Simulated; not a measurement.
Timings for MgSiH5O: PBE, CCSD(T) and more

MgSiH5O has 8 atoms, and is taken here with a charge of +1 and with spin multiplicity 1. A run at the CCSD(T)/def2-TZVPP level (175 basis functions) took 32 s, on 2 threads of an Arm Neoverse V2. Every run below took under a minute.

Neighbour distances include: Mg–Si 2.67 Å, Si–O 1.90 Å, Si–H 1.49 Å, Mg–H 1.67 Å. Single points, computed with an electronic-structure code. Settings: def2-TZVPP (175 functions). Hardware for each run: 2 threads of an Arm Neoverse V2.

Method     Energy (hartree)  Correlation energy (hartree)  HOMO–LUMO gap (eV)  Wall time  Notes
PBE-D4     −567.21378        –                             –                   1.4 s
r²SCAN-D4  −567.47859        –                             –                   3.0 s
B3LYP-D4   −567.63013        –                             –                   1.9 s
PBE0-D4    −567.26510        –                             4.92                1.9 s
ωB97M-V    −567.50497        –                             –                   7.5 s
CCSD(T)    −566.74033        −0.62048                      –                   32 s       7 frozen orbitals

On like hardware and at like settings, r²SCAN-D4 took about 2.1 times as long as PBE-D4, ωB97M-V about 5.4 times and CCSD(T) about 23 times.

The CCSD(T) run was launched with:
    dft run in.yaml --threads 2 --pin off --events-out ev --progress --plain --max-ram 4352MiB

Each time is the wall time of a single run on a host shared with other jobs, which makes it rough. The program was a development build of December 2026, and later builds may differ in speed. Unless noted, its times include a search for a lower state from other starts. Results belong to these settings; their convergence is not shown here.
